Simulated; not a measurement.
# Timings for C2H9AlGe: PBE, CCSD(T) and more

C2H9AlGe has 13 atoms, and is taken here with a charge of +1 and with spin multiplicity 2. A run at the CCSD(T)/def2-TZVPP level (278 basis functions) needed 22 s, on one NVIDIA H100 GPU and 2 threads of an AMD EPYC 7R13 (Zen 3). Every run below took under a minute.

Neighbour distances: Al–Ge 2.49 Å, Al–C 1.95 to 1.96 Å, Ge–H 1.54 to 1.55 Å, C–H 1.09 to 1.10 Å. Single points, computed with an electronic-structure code. Settings: unrestricted. Each run used one NVIDIA H100 GPU and 2 threads of an AMD EPYC 7R13 (Zen 3).

| Method | Basis | Energy (hartree) | Correlation energy (hartree) | Wall time | Notes |
| --- | --- | --- | --- | --- | --- |
| PBE-D4 | def2-TZVPP (278 functions) | −2400.21387 | – | 7.5 s |  |
| r²SCAN-D4 | def2-TZVPP (278 functions) | −2400.69498 | – | 8.5 s |  |
| B3LYP-D4 | def2-TZVPP (278 functions) | −2400.87229 | – | 5.5 s |  |
| PBE0-D4 | def2-TZVPP (278 functions) | −2400.30391 | – | 5.0 s |  |
| ωB97M-V | def2-TZVPP (278 functions) | −2400.57226 | – | 18 s |  |
| B2PLYP | def2-TZVPP (278 functions) | −2400.20424 | – | 16 s | 16 frozen orbitals |
| MP2 | def2-QZVPP (543 functions) | −2399.01637 | −0.96813 | 24 s | 16 frozen orbitals |
| CCSD(T) | def2-TZVPP (278 functions) | −2398.75264 | −0.75822 | 22 s | 16 frozen orbitals |

No ratio to PBE-D4/def2-TZVPP is drawn for the higher levels, because of different settings or searches for a lower state. A busy host probably lengthened several of these runs.

The CCSD(T)/def2-TZVPP run was launched with `dft run in.yaml --threads 2 --pin off --events-out ev --progress --plain --max-ram 32768MiB --backend cuda --devices 0, --max-vram 18GiB`.

Times are wall-clock times, each measured once on a host shared with other jobs, which makes it rough. Other jobs may have used the GPU too. The times of the program are those of a development build of December 2026. Unless noted, its times include a search for a lower state from other starts. The results hold for the settings shown, and need not be converged.
